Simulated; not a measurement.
# Timings for C5H6FNO: r²SCAN, CCSD(T) and more

C5H6FNO (SMILES C#CC(F)=C(O)NC) has 14 atoms, and is taken here as neutral and with spin multiplicity 1. A run at the CCSD(T)/def2-SVP level (142 basis functions) finished in 70 s, on 2 threads of an Arm Neoverse V1. Every run below took under five minutes.

Neighbour distances include: C–F 1.38 Å, C–O 1.34 Å, C–N 1.36 to 1.45 Å, C–C 1.22 to 1.40 Å. Single points, computed with an electronic-structure code. Each one ran with 2 threads of an Arm Neoverse V1.
- MP2 (def2-TZVPP, 332 functions; 8 frozen orbitals): 21 s; energy −423.12955 hartree, correlation energy −1.47954 hartree
- CCSD(T) (def2-SVP, 142 functions; 8 frozen orbitals): 70 s; energy −422.42696 hartree, correlation energy −1.27089 hartree

No ratio is drawn from the two times, since the runs differ in settings.

Another geometry was used too. Neighbour distances include: C–F 1.37 Å, C–O 1.37 Å, C–N 1.38 to 1.45 Å, C–C 1.20 to 1.41 Å. Single point, computed with an electronic-structure code. Settings: def2-SVP (142 functions); no search from other starts. r²SCAN-D4 took 3.3 s on 2 threads of an Arm Neoverse V1. Result: energy −423.30755 hartree, HOMO–LUMO gap 4.17 eV.

The CCSD(T)/def2-SVP run was launched with `dft run input.yaml --threads 2 --pin off --max-ram 5220MiB --events-out events.jsonl --progress --plain --runs-dir runs`.

Times are wall-clock times, each measured once on a shared host, where other jobs can slow it. The times of the program are those of a development build of December 2026. Unless noted, its times include a search for a lower state from other starts. Results belong to these settings; their convergence is not shown here.
